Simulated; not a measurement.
# The cost of calculations on KHBr

KHBr has 3 atoms, and is taken here with a charge of −1 and with spin multiplicity 1. A run at the PBE0-D4/def2-SVPD level (76 basis functions) needed 2.3 s, on 1 thread of an Arm Neoverse V2. Every run below took under ten seconds.

Neighbour distances: K–Br 3.34 Å, K–H 2.74 Å. Single points with forces, run with an electronic-structure code.
- HF (def2-TZVPD, 102 functions): 3.0 s on 1 thread of an Arm Neoverse N1; energy −3172.22177 hartree
- PBE0-D4 (def2-SVPD, 76 functions): 2.3 s on 1 thread of an Arm Neoverse V2; energy −3173.90488 hartree

No cost ratio is given, since the runs differ in hardware and settings.

The PBE0-D4/def2-SVPD run was launched with `dft run input.yaml --threads 1 --pin off --max-ram 2560MiB --backend cpu --events-out ev --progress --plain --runs-dir out`.

Each time is the wall time of a single run on a host shared with other jobs, which makes it rough. The program was a development build of December 2026, and later builds may differ in speed. Unless noted, its times include a search for a lower state from other starts. The results hold for the settings shown, and need not be converged.
